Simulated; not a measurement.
# Si11H18: results and run times by method

Si11H18 has 29 atoms, and is taken here with a charge of +1 and with spin multiplicity 2. A run at the PBE0-D4/def2-TZVP level (515 basis functions) took 7.0 s, on one NVIDIA H100 GPU and 2 threads of an AMD EPYC 7R13 (Zen 3). Every run below took under ten seconds.

Neighbour distances: Si–Si 2.35 to 2.37 Å, Si–H 1.51 Å. Single points, run with an electronic-structure code. Settings: def2-TZVP (515 functions); unrestricted; no search from other starts; density fitting. Hardware for each run: one NVIDIA H100 GPU and 2 threads of an AMD EPYC 7R13 (Zen 3).

| Method | Energy (hartree) | Wall time | Notes |
| --- | --- | --- | --- |
| PBE-D4 | −3193.50207 | 7.0 s | started from an earlier run |
| BHLYP-D4 | −3195.13522 | 5.5 s | started from an earlier run |
| PBE0-D4 | −3193.80942 | 7.0 s |  |

No ratio to PBE-D4 is drawn for BHLYP-D4 or PBE0-D4, because of different settings or a start from an earlier run.

The PBE0-D4 run was launched with `dft run in.yaml --threads 2 --pin off --events-out ev --progress --plain --max-ram 22528MiB --backend cuda --devices 0, --max-vram 18GiB`.

Times are wall-clock times, each measured once on a host shared with other jobs, which makes it rough. Other jobs may have used the GPU too. The program was a development build of December 2026, and later builds may differ in speed. The results hold for the settings shown, and need not be converged.
